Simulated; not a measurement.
# Timings for C5H17N3Si: PBE, PBE0 and more

C5H17N3Si has 26 atoms, and is taken here as neutral and with spin multiplicity 3, which need not be its ground state. A run at the PBE0-D4/def2-TZVP level (387 basis functions) needed 20 s, on 4 threads of an AMD EPYC 9R45 (Zen 5). Every run below took under a minute.

Neighbour distances include: Si–N 1.75 Å, Si–C 1.90 Å, C–N 1.45 Å, C–C 1.53 Å. Single points, computed with an electronic-structure code. Settings: def2-TZVP (387 functions); unrestricted; no search from other starts. Hardware for each run: 4 threads of an AMD EPYC 9R45 (Zen 5).
- PBE-D4 (started from an earlier run): 7.0 s; energy −653.94857 hartree
- r²SCAN-D4 (started from an earlier run): 24 s; energy −654.31086 hartree
- PBE0-D4: 20 s; energy −653.99834 hartree

No ratio to PBE-D4 is drawn for r²SCAN-D4 or PBE0-D4, because of different settings or a start from an earlier run.

The PBE0-D4 run was launched with `dft run in.yaml --threads 4 --pin off --events-out ev --progress --plain --max-ram 6963MiB`.

Each time is the wall time of a single run on a shared host, where other jobs can slow it. The program was a development build of December 2026, and later builds may differ in speed. The results hold for the settings shown, and need not be converged.
